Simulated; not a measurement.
# The cost of calculations on Ti8O17

The system is a supercell of composition Ti8O17 with a charge of −2 per cell. A run at the HSE06 level (25 atoms, 1×1×1 shifted k mesh) needed 5.4 s, on 8 threads of an AMD EPYC 9R45 (Zen 5). Every run below took under ten seconds.

Cell: 25 atoms, edges of 6.567, 6.567 and 5.927 Å, angles of 90°, 10.22 Å³ per atom. Single points with forces, run with an electronic-structure code. Settings: no spin polarisation. Each run used 8 threads of an AMD EPYC 9R45 (Zen 5).

| Method | Basis | k mesh | Gap (eV) | Largest force (eV/Å) | Wall time |
| --- | --- | --- | --- | --- | --- |
| PBE | PAW (an earlier set), 420 eV | 2×2×2 shifted | 2.32 | 0.172 | 0.93 s |
| r²SCAN | PAW (an earlier set), 500 eV | 1×1×1 shifted | 2.68 | 0.153 | 1.1 s |
| HSE06 | PAW (an earlier set), 420 eV | 1×1×1 shifted | 3.88 | 0.479 | 5.4 s |

No ratio to PBE is drawn for r²SCAN or HSE06, since the runs differ in settings.

The HSE06 run was launched with `dft run input.yaml --threads 8 --pin off --max-ram 19783MiB --backend cpu --events-out ev --progress --plain --runs-dir out`.

Each time is the wall time of a single run on a shared host, where other jobs can slow it. The times of the program are those of a development build of December 2026. Gaps lie between the cell's highest filled and lowest empty level on the k mesh. The 1×1×1 mesh is coarse, and a denser one would cost more. Results belong to these settings; their convergence is not shown here.
